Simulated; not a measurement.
# How long does PBE-QIDH take for B2H2O2F4?

B2H2O2F4 (SMILES F[B-]1(F)[OH+][B-](F)(F)[OH+]1) has 10 atoms, and is taken here as neutral and with spin multiplicity 3, which need not be its ground state. A run at the PBE-QIDH/def2-TZVP level (260 basis functions) needed 11 s, on 8 threads of an Arm Neoverse V1.

Neighbour distances: B–F 1.33 to 1.35 Å, B–O 1.55 Å, O–H 0.96 Å. Single points, computed with an electronic-structure code. Settings: unrestricted. Each one ran with 8 threads of an Arm Neoverse V1.

| Method | Basis | Energy (hartree) | Dipole (D) | Wall time | Notes |
| --- | --- | --- | --- | --- | --- |
| BHLYP | def2-SVP (122 functions) | −600.02573 | 3.59 | 3.2 s | also forces |
| PBE-QIDH | def2-TZVP (260 functions) | −600.32170 | – | 11 s | 8 frozen orbitals; density fitting |

No ratio is drawn from the two times, since the runs differ in settings.

The PBE-QIDH/def2-TZVP run was launched with `dft run in.yaml --threads 8 --pin off --events-out ev --progress --plain --max-ram 18278MiB`.

Times are wall-clock times, each measured once on a shared host, where other jobs can slow it. The program was a development build of December 2026, and later builds may differ in speed. Unless noted, its times include a search for a lower state from other starts. Results belong to these settings; their convergence is not shown here.
